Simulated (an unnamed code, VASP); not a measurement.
How long does HSE06 take for In6Ga10Sb10As6?

The system is an interface cell of composition In6Ga10Sb10As6. A run at the HSE06 level (32 atoms, 4×3×1 k mesh) finished in 1.7 min in the unnamed code, on one NVIDIA H100 GPU and 4 threads of an AMD EPYC 7R13 (Zen 3).

Cell: 32 atoms, edges of 4.304, 6.087 and 34.582 Å, angles of 90°. Single point with forces, populations and analysis of states, run with the unnamed code. Settings: plane waves to 420 eV with PAW; a 4×3×1 k mesh; no spin polarisation. HSE06 took 1.7 min on one NVIDIA H100 GPU and 4 threads of an AMD EPYC 7R13 (Zen 3). Result: gap 0.44 eV, largest force 0.048 eV/Å.

The cell is the same as above. Single point with forces, stress and fields on a grid, computed with VASP 6.6.1. Settings: plane waves to 400 eV with PAW (As, Ga_d, In_d, Sb); a 6×4×1 k mesh; no spin polarisation; PBEsol. Result: gap 0.08 eV, largest force 0.020 eV/Å.

The HSE06 run was launched with:
    dft run in.yaml --threads 4 --pin off --max-ram 61750MiB --runs-dir r --events-out ev --progress --plain --backend cuda --devices 0, --max-vram 37GiB

Times are wall-clock times, each measured once on a host shared with other jobs, which makes it rough. Other jobs may have used the GPU too. The times of the unnamed code are those of a development build of December 2026. Gaps lie between the cell's highest filled and lowest empty level on the k mesh. Results belong to these settings; their convergence is not shown here.
